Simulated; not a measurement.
# The cost of calculations on C2HOS

C2HOS has 5 atoms, and is taken here as neutral and with spin multiplicity 2. A run at the CCSD(T)/def2-TZVPP level (149 basis functions) took 68 s, on 2 threads of an Arm Neoverse V2. Every run below took under five minutes.

Neighbour distances: C–S 1.55 Å, C–O 1.12 Å, C–H 1.09 Å. No bond of normal length joins CHS and CO, which come within 3.01 Å. Single points, run with an electronic-structure code. Settings: def2-TZVPP (149 functions); unrestricted. Hardware for each run: 2 threads of an Arm Neoverse V2.

| Method | Energy (hartree) | Correlation energy (hartree) | Wall time | Notes |
| --- | --- | --- | --- | --- |
| PBE-D4 | −549.85220 | – | 2.6 s |  |
| r²SCAN-D4 | −550.08408 | – | 5.5 s |  |
| B3LYP-D4 | −550.22157 | – | 2.9 s |  |
| PBE0-D4 | −549.87884 | – | 3.1 s |  |
| ωB97M-V | −550.13431 | – | 11 s |  |
| CCSD(T) | −549.43460 | −0.71903 | 68 s | 8 frozen orbitals |

No ratio to PBE-D4 is drawn for the higher levels, because of different settings or searches for a lower state. ⟨S²⟩ of the unrestricted determinant reaches 0.99, against 0.75 for a pure spin state.

The CCSD(T) run was launched with `dft run in.yaml --threads 2 --pin off --events-out ev --progress --plain --max-ram 4352MiB`.

Each time is the wall time of a single run on a host shared with other jobs, which makes it rough. The program was a development build of December 2026, and later builds may differ in speed. Unless noted, its times include a search for a lower state from other starts. The results hold for the settings shown, and need not be converged.
